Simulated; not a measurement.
# What LDA and CCSD(T) cost for C4N4O4Sn

C4N4O4Sn (SMILES O=C=[N][Sn]([N]=C=O)([N]=C=O)[N]=C=O) has 13 atoms, and is taken here as neutral and with spin multiplicity 1. A run at the CCSD(T)/def2-TZVPP level (422 basis functions) took 37 s, on one NVIDIA H100 GPU and 4 threads of an AMD EPYC 7R13 (Zen 3). Every run below took under a minute.

Neighbour distances: Sn–N 1.97 to 1.98 Å, C–O 1.16 Å, C–N 1.21 Å. Single points, run with an electronic-structure code. Settings: core potential. Each one ran with one NVIDIA H100 GPU and 4 threads of an AMD EPYC 7R13 (Zen 3).

| Method | Basis | Energy (hartree) | Correlation energy (hartree) | HOMO–LUMO gap (eV) | Dipole (D) | Wall time | Notes |
| --- | --- | --- | --- | --- | --- | --- | --- |
| LDA | def2-TZVPP (422 functions) | −881.47606 | – | 4.40 | – | 2.2 s |  |
| revPBE-D4 | def2-TZVPP (422 functions) | −886.93088 | – | 4.53 | – | 1.9 s |  |
| B97M-V | def2-TZVPP (422 functions) | −886.91493 | – | 5.13 | – | 3.1 s |  |
| r²SCAN-D4 | def2-TZVPP (422 functions) | −886.77764 | – | 5.03 | 0.42 | 2.7 s | also forces |
| HSE06-D4 | def2-TZVPP (422 functions) | −886.26409 | – | 6.13 | – | 2.4 s |  |
| PBE0-D4 | def2-TZVPP (422 functions) | −886.29629 | – | 6.91 | – | 2.4 s |  |
| r²SCANh-D4 | def2-TZVPP (422 functions) | −886.71538 | – | 5.92 | – | 2.4 s |  |
| PBE-QIDH | def2-TZVPP (422 functions) | −885.97702 | – | – | – | 3.1 s | 16 frozen orbitals |
| MP2 | def2-QZVPP (766 functions) | −885.44546 | −2.92354 | – | – | 5.0 s | 16 frozen orbitals |
| RPA@PBE | def2-TZVPP (422 functions) | −886.07838 | −3.76043 | – | – | 4.2 s | 16 frozen orbitals |
| CCSD(T) | def2-TZVPP (422 functions) | −885.12424 | −2.63313 | – | – | 37 s | 16 frozen orbitals |

No ratio to LDA/def2-TZVPP is drawn for the higher levels, because of different settings or a GPU on a shared host.

The CCSD(T)/def2-TZVPP run was launched with `dft run in.yaml --threads 4 --pin off --events-out ev --progress --plain --max-ram 46080MiB --backend cuda --devices 0, --max-vram 37GiB`.

Each time is the wall time of a single run on a shared host, where other jobs can slow it. Other jobs may have used the GPU too. The times of the program are those of a development build of December 2026. Unless noted, its times include a search for a lower state from other starts. The results hold for the settings shown, and need not be converged.
